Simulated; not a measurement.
# Ti16GeN14 at 3 levels of theory: results, times and hardware

The system is a supercell of composition Ti16GeN14. A run at the r²SCAN level (31 atoms, 3×3×3 k mesh) finished in 4.9 s, on one NVIDIA H100 GPU and 2 threads of an AMD EPYC 7R13 (Zen 3). Every run below took under ten seconds.

Cell: 31 atoms, edges of 7.356 Å, angles of 109.5°, 9.88 Å³ per atom. Single points with forces, computed with an electronic-structure code. Settings: a 3×3×3 k mesh; no spin polarisation. Each run used one NVIDIA H100 GPU and 2 threads of an AMD EPYC 7R13 (Zen 3).
- LDA (plane waves to 420 eV with PAW): 3.0 s; no gap, largest force 0.399 eV/Å
- PBEsol (plane waves to 420 eV with PAW): 3.8 s; no gap, largest force 0.182 eV/Å
- r²SCAN (plane waves to 500 eV with PAW): 4.9 s; no gap, largest force 0.192 eV/Å

No ratio to LDA is drawn for r²SCAN, since the runs differ in settings.

Each time is the wall time of a single run on a host shared with other jobs, which makes it rough. Other jobs may have used the GPU too. The times of the program are those of a development build of December 2026. Results belong to these settings; their convergence is not shown here.
